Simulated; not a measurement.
# How long does CCSD(T) take for BGeNH2?

BGeNH2 (SMILES [BH-]1=[Ge]=[NH+]1) has 5 atoms, and is taken here as neutral and with spin multiplicity 1. A run at the CCSD(T)/def2-TZVPP level (138 basis functions) took 16 s, on 2 threads of an Arm Neoverse V1. Every run below took under a minute.

Neighbour distances include: Ge–N 1.83 Å, B–Ge 1.99 Å, B–N 1.39 Å, N–H 1.01 Å. Single points, computed with an electronic-structure code. Hardware for each run: 2 threads of an Arm Neoverse V1.
- r²SCAN-D4 (def2-SVP, 70 functions; no search from other starts): 1.1 s; energy −2157.41568 hartree
- HF (STO-3G, 30 functions): 0.14 s; energy −2131.00602 hartree

No ratio is drawn from the two times, since the runs differ in settings.

Another geometry was used too. Neighbour distances include: Ge–N 1.88 Å, B–Ge 2.05 Å, B–N 1.38 Å, N–H 1.01 Å. Single point, computed with an electronic-structure code. Settings: def2-TZVPP (138 functions). CCSD(T) (11 frozen orbitals) took 16 s on 2 threads of an Arm Neoverse V1. Result: energy −2156.24990 hartree, correlation energy −0.56927 hartree.

The CCSD(T)/def2-TZVPP run was launched with `dft run input.yaml --threads 2 --pin off --max-ram 4350MiB --events-out events.jsonl --progress --plain --runs-dir runs`.

Each time is the wall time of a single run on a shared host, where other jobs can slow it. The times of the program are those of a development build of December 2026. Unless noted, its times include a search for a lower state from other starts. The results hold for the settings shown, and need not be converged.
